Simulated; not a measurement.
# What r²SCAN and CCSD(T) cost for C4H8AlNO

C4H8AlNO has 15 atoms, and is taken here as neutral and with spin multiplicity 1. A run at the CCSD(T)/def2-SVP level (142 basis functions) needed 18 s, on 2 threads of an Intel Xeon 6975P-C (Granite Rapids). Every run below took under a minute.

Neighbour distances include: Al–O 1.94 Å, Al–C 1.96 to 2.01 Å, C–O 1.43 to 1.50 Å, C–N 1.16 Å. Single points, computed with an electronic-structure code. Hardware for each run: 2 threads of an Intel Xeon 6975P-C (Granite Rapids).
- MP2 (def2-TZVPP, 340 functions; 11 frozen orbitals): 11 s; energy −528.62841 hartree, correlation energy −1.17164 hartree
- CCSD(T) (def2-SVP, 142 functions; 11 frozen orbitals): 18 s; energy −528.08606 hartree, correlation energy −1.04145 hartree

No cost ratio is given, since the runs differ in settings.

Another geometry was used too. Neighbour distances include: Al–O 1.82 Å, Al–C 1.99 to 2.03 Å, C–O 1.41 to 1.49 Å, C–N 1.15 Å. Single point, computed with an electronic-structure code. Settings: def2-SVP (142 functions); no search from other starts. r²SCAN-D4 took 1.9 s on 2 threads of an Intel Xeon 6975P-C (Granite Rapids). Result: energy −529.12171 hartree, HOMO–LUMO gap 6.17 eV.

The CCSD(T)/def2-SVP run was launched with `dft run input.yaml --threads 2 --pin off --max-ram 5220MiB --events-out events.jsonl --progress --plain --runs-dir runs`.

Each time is the wall time of a single run on a shared host, where other jobs can slow it. The times of the program are those of a development build of December 2026. Unless noted, its times include a search for a lower state from other starts. Results belong to these settings; their convergence is not shown here.
